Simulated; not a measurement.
# Timings for C3H9BO: HF and r²SCAN

C3H9BO (SMILES BC(C)(C)O) has 14 atoms, and is taken here as neutral and with spin multiplicity 1. A run at the r²SCAN-D4/def2-SVP level (115 basis functions) finished in 4.5 s, on 2 threads of an AMD EPYC (Zen 3).

Neighbour distances include: C–O 1.43 Å, C–C 1.53 to 1.55 Å, B–C 1.58 Å, O–H 0.96 Å. Single points, run with an electronic-structure code. Each run used 2 threads of an AMD EPYC (Zen 3).

| Method | Basis | Energy (hartree) | HOMO–LUMO gap (eV) | Wall time | Notes |
| --- | --- | --- | --- | --- | --- |
| r²SCAN-D4 | def2-SVP (115 functions) | −219.47210 | 3.83 | 4.5 s | no search from other starts |
| HF | STO-3G (34 functions) | −215.64769 | – | 0.51 s |  |

No ratio is drawn from the two times, since the runs differ in settings.

The r²SCAN-D4/def2-SVP run was launched with `dft run input.yaml --threads 2 --pin off --max-ram 5220MiB --events-out events.jsonl --progress --plain --runs-dir runs`.

Times are wall-clock times, each measured once on a shared host, where other jobs can slow it. The times of the program are those of a development build of December 2026. Unless noted, its times include a search for a lower state from other starts. Results belong to these settings; their convergence is not shown here.
